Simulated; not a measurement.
# Timings for C2H8Si2: r²SCAN, CCSD(T) and more

C2H8Si2 (SMILES C[Si](C)[SiH2+]) has 12 atoms, and is taken here with a charge of +1 and with spin multiplicity 2. A run at the CCSD(T)/def2-SVP level (104 basis functions) finished in 19 s, on 2 threads of an Arm Neoverse V1. Every run below took under a minute.

Neighbour distances: Si–Si 2.25 Å, Si–C 1.84 Å, Si–H 1.48 Å, C–H 1.10 Å. Single points, run with an electronic-structure code. Settings: unrestricted. Each run used 2 threads of an Arm Neoverse V1.
- PBE0 (def2-TZVPD, 232 functions; also forces): 14 s; energy −659.41404 hartree
- MP2 (def2-TZVPP, 258 functions; 12 frozen orbitals): 9.6 s; energy −658.59529 hartree, correlation energy −0.55495 hartree
- CCSD(T) (def2-SVP, 104 functions; 12 frozen orbitals): 19 s; energy −658.27501 hartree, correlation energy −0.53028 hartree

No ratio to PBE0/def2-TZVPD is drawn for MP2/def2-TZVPP or CCSD(T)/def2-SVP, since the runs differ in settings.

Another geometry was used too. Neighbour distances: Si–Si 2.26 Å, Si–C 1.90 Å, Si–H 1.46 Å, C–H 1.09 Å. Single point, computed with an electronic-structure code. Settings: def2-SVP (104 functions); unrestricted; no search from other starts. r²SCAN-D4 took 3.3 s on 2 threads of an Arm Neoverse V1. Result: energy −659.35914 hartree.

The CCSD(T)/def2-SVP run was launched with `dft run input.yaml --threads 2 --pin off --max-ram 4350MiB --events-out events.jsonl --progress --plain --runs-dir runs`.

Each time is the wall time of a single run on a shared host, where other jobs can slow it. The times of the program are those of a development build of December 2026. Unless noted, its times include a search for a lower state from other starts. The results hold for the settings shown, and need not be converged.
